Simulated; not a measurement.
# What PBE and BHLYP cost for CH6AlFO

CH6AlFO has 10 atoms, and is taken here as neutral and with spin multiplicity 1. A geometry optimisation at the BHLYP/6-31G level (52 basis functions) needed 68 s, on 1 thread of an Arm Neoverse V2.

Neighbour distances at the start include: Al–O 1.82 Å, C–O 1.42 Å, Al–H 1.58 to 1.59 Å, F–H 0.92 Å. No bond of normal length joins CH5AlO and HF, which come within 2.26 Å. Geometry optimisation, computed with an electronic-structure code. Settings: 6-31G (52 functions). BHLYP took 68 s on 1 thread of an Arm Neoverse V2. Result: energy −459.08946 hartree, dipole 5.92 D.

Neighbour distances at the start include: Al–O 1.82 Å, C–O 1.43 Å, Al–H 1.59 to 1.60 Å, F–H 0.93 Å. No bond of normal length joins CH5AlO and HF, which come within 2.26 Å. Geometry optimisation, computed with an electronic-structure code. Settings: 6-31G* (76 functions); unrestricted. PBE-D4 took 20 s on 2 threads of an Intel Xeon 6975P-C (Granite Rapids). Result: energy −458.87948 hartree, dipole 4.30 D.

The BHLYP/6-31G run was launched with `dft run input.yaml --threads 1 --pin off --max-ram 2048MiB --backend cpu --events-out ev --progress --plain --runs-dir out`.

Each time is the wall time of a single run on a shared host, where other jobs can slow it. The times of the program are those of a development build of December 2026. Unless noted, its times include a search for a lower state from other starts. Results belong to these settings; their convergence is not shown here.
